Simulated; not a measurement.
# What HF and r²SCAN cost for C4H3BrCl2O

C4H3BrCl2O (SMILES C=C(Cl)OC(Cl)=CBr) has 11 atoms, and is taken here as neutral and with spin multiplicity 1. A run at the r²SCAN-D4/def2-SVP level (153 basis functions) finished in 1.9 s, on 4 threads of an Arm Neoverse V2.

Neighbour distances include: C–Br 1.88 Å, C–Cl 1.74 Å, C–O 1.35 to 1.36 Å, C–C 1.32 to 1.33 Å. Single points, computed with an electronic-structure code. Each one ran with 4 threads of an Arm Neoverse V2.

| Method | Basis | Energy (hartree) | Wall time | Notes |
| --- | --- | --- | --- | --- |
| r²SCAN-D4 | def2-SVP (153 functions) | −3722.98341 | 1.9 s | no search from other starts |
| HF | STO-3G (64 functions) | −3678.94610 | 0.26 s |  |

No cost ratio is given, since the runs differ in settings.

The r²SCAN-D4/def2-SVP run was launched with `dft run input.yaml --threads 4 --pin off --max-ram 7830MiB --events-out events.jsonl --progress --plain --runs-dir runs`.

Times are wall-clock times, each measured once on a host shared with other jobs, which makes it rough. The program was a development build of December 2026, and later builds may differ in speed. Unless noted, its times include a search for a lower state from other starts. Results belong to these settings; their convergence is not shown here.
